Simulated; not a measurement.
# CH5AlSSi at 2 levels of theory: results, times and hardware

CH5AlSSi (SMILES [CH3][AlH][S]#[SiH]) has 9 atoms, and is taken here as neutral and with spin multiplicity 1. A run at the r²SCAN-D4/def2-SVP level (93 basis functions) took 4.2 s, on 2 threads of an Intel Xeon at 2.5 GHz (Skylake/Cascade Lake). Every run below took under ten seconds.

Neighbour distances include: Si–S 2.17 Å, Al–S 2.19 Å, Al–C 1.99 Å, Si–H 1.49 Å. Single points, run with an electronic-structure code. Each run used 2 threads of an Intel Xeon at 2.5 GHz (Skylake/Cascade Lake).

| Method | Basis | Energy (hartree) | Wall time | Notes |
| --- | --- | --- | --- | --- |
| r²SCAN-D4 | def2-SVP (93 functions) | −970.81183 | 4.2 s | no search from other starts |
| HF | STO-3G (37 functions) | −958.11937 | 0.86 s |  |

No cost ratio is given, since the runs differ in settings.

The r²SCAN-D4/def2-SVP run was launched with `dft run input.yaml --threads 2 --pin off --max-ram 4350MiB --events-out events.jsonl --progress --plain --runs-dir runs`.

Each time is the wall time of a single run on a shared host, where other jobs can slow it. The times of the program are those of a development build of December 2026. Unless noted, its times include a search for a lower state from other starts. The results hold for the settings shown, and need not be converged.
